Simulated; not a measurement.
SF4: results and run times by method

The system is a crystal of composition SF4. A run at the r²SCAN level (5 atoms, 14×14×14 k mesh) took 3.2 min, on 1 thread of an Intel Xeon Platinum 8259CL (Cascade Lake).

Cell: 5 atoms, space group I4/mmm, edges of 5.248 Å, angles of 135.7°, 135.7° and 64.4°, 13.90 Å³ per atom. Single points with forces, stress, bands on a path, DOS, Bader charges and populations, computed with an electronic-structure code. Settings: a 14×14×14 k mesh; no spin polarisation. Each one ran with 1 thread of an Intel Xeon Platinum 8259CL (Cascade Lake).

Method      Basis        Gap (eV)  Pressure (GPa)  Largest force (eV/Å)  Wall time  Notes
PBE-D3(BJ)  PAW, 420 eV  none      0.0             0.001                 1.7 min
r²SCAN      PAW, 500 eV  none      −2.5            0.412                 3.2 min    also fields on a grid

No cost ratio is given, since the runs differ in settings.

The r²SCAN run was launched with:
    dft run input.yaml --threads 1 --pin off --max-ram 2560MiB --backend cpu --events-out ev --progress --plain --runs-dir out

Each time is the wall time of a single run on a host shared with other jobs, which makes it rough. The program was a development build of December 2026, and later builds may differ in speed. The results hold for the settings shown, and need not be converged.
